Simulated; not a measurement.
# CH3AlOS: results and run times by method

CH3AlOS has 7 atoms, and is taken here as neutral and with spin multiplicity 1. A run at the CCSD(T)/def2-TZVPP level (188 basis functions) needed 47 s, on 2 threads of an Arm Neoverse V2. Every run below took under a minute.

Neighbour distances include: Al–S 2.51 Å, S–O 1.70 Å, C–S 1.80 Å, Al–O 1.72 Å. Single points, computed with an electronic-structure code. Settings: def2-TZVPP (188 functions). Each run used 2 threads of an Arm Neoverse V2.

| Method | Energy (hartree) | Correlation energy (hartree) | HOMO–LUMO gap (eV) | Wall time | Notes |
| --- | --- | --- | --- | --- | --- |
| PBE-D4 | −755.39816 | – | – | 2.3 s |  |
| r²SCAN-D4 | −755.71640 | – | – | 5.5 s |  |
| B3LYP-D4 | −755.87912 | – | – | 2.8 s |  |
| PBE0-D4 | −755.45208 | – | 4.73 | 3.1 s |  |
| ωB97M-V | −755.75482 | – | – | 11 s |  |
| CCSD(T) | −754.70366 | −0.71156 | – | 47 s | 12 frozen orbitals |

On like hardware and at like settings, r²SCAN-D4 took about 2.4 times as long as PBE-D4, ωB97M-V about 4.6 times and CCSD(T) about 20 times.

The CCSD(T) run was launched with `dft run in.yaml --threads 2 --pin off --events-out ev --progress --plain --max-ram 4352MiB`.

Times are wall-clock times, each measured once on a shared host, where other jobs can slow it. The times of the program are those of a development build of December 2026. Unless noted, its times include a search for a lower state from other starts. Results belong to these settings; their convergence is not shown here.
